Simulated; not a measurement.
# The cost of calculations on C3H6OSi

C3H6OSi (SMILES COC#C[SiH3]) has 11 atoms, and is taken here as neutral and with spin multiplicity 1. A run at the CCSD(T)/def2-TZVPP level (250 basis functions) finished in 2.1 min, on 4 threads of an Arm Neoverse V2. Every run below took under five minutes.

Neighbour distances include: Si–C 1.81 Å, C–O 1.28 to 1.44 Å, C–C 1.21 Å, Si–H 1.49 Å. Single points, computed with an electronic-structure code. Each one ran with 4 threads of an Arm Neoverse V2.

| Method | Basis | Energy (hartree) | Correlation energy (hartree) | HOMO–LUMO gap (eV) | Dipole (D) | Wall time | Notes |
| --- | --- | --- | --- | --- | --- | --- | --- |
| PBE-D4 | def2-TZVPP (250 functions) | −482.25783 | – | 5.27 | 2.80 | 2.2 s | also forces |
| r²SCAN-D4 | def2-TZVPP (250 functions) | −482.50506 | – | 5.80 | 2.89 | 4.2 s | also forces |
| PBE0-D4 | def2-TZVPP (250 functions) | −482.29594 | – | 7.46 | – | 2.5 s |  |
| ωB97M-V | def2-TZVPP (250 functions) | −482.53901 | – | 11.56 | 2.77 | 9.5 s | also forces |
| ωB97X-V | def2-TZVPP (250 functions) | −482.53322 | – | 11.91 | – | 6.5 s |  |
| B2PLYP | def2-TZVPP (250 functions) | −482.36734 | – | – | – | 4.7 s | 9 frozen orbitals |
| MP2 | def2-QZVPP (478 functions) | −481.80516 | −0.88703 | – | – | 19 s | 9 frozen orbitals |
| CCSD(T) | def2-TZVPP (250 functions) | −481.80531 | −0.90471 | – | – | 2.1 min | 9 frozen orbitals |

On like hardware and at like settings, r²SCAN-D4/def2-TZVPP took about 1.9 times as long as PBE-D4/def2-TZVPP, and ωB97M-V/def2-TZVPP about 4.3 times. No ratio to PBE-D4/def2-TZVPP is drawn for the other higher levels, since the runs differ in settings.

The CCSD(T)/def2-TZVPP run was launched with `dft run in.yaml --threads 4 --pin off --events-out ev --progress --plain --max-ram 10444MiB`.

Times are wall-clock times, each measured once on a host shared with other jobs, which makes it rough. The times of the program are those of a development build of December 2026. Unless noted, its times include a search for a lower state from other starts. Results belong to these settings; their convergence is not shown here.
